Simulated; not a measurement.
# AlN: results and run times by method

The system is a crystal of composition AlN. A run at the r²SCAN level (16 atoms, 12×12×2 k mesh) needed 1.7 min, on 4 threads of an Arm Neoverse V1. Every run below took under five minutes.

Cell: 16 atoms, space group P3m1, edges of 3.121, 3.121 and 20.223 Å, angles of 90°, 90° and 120°, 10.66 Å³ per atom. Single points with forces and stress, run with an electronic-structure code. Settings: no spin polarisation. Hardware for each run: 4 threads of an Arm Neoverse V1.
- PBE (plane waves to 420 eV with PAW; 6×6×1 mesh): 1.3 s; gap 3.86 eV, pressure 0.0 GPa, largest force 0.004 eV/Å
- r²SCAN (plane waves to 500 eV with PAW; 12×12×2 mesh; also bands on a path, DOS and populations): 1.7 min; gap 4.41 eV, pressure −4.6 GPa, largest force 0.013 eV/Å

No ratio is drawn from the two times, since the runs differ in settings.

The r²SCAN run was launched with `dft run input.yaml --threads 4 --pin off --max-ram 8192MiB --backend cpu --events-out ev --progress --plain --runs-dir out`.

Times are wall-clock times, each measured once on a shared host, where other jobs can slow it. The program was a development build of December 2026, and later builds may differ in speed. Gaps are read on the k mesh, which can miss the band edges. The results hold for the settings shown, and need not be converged.
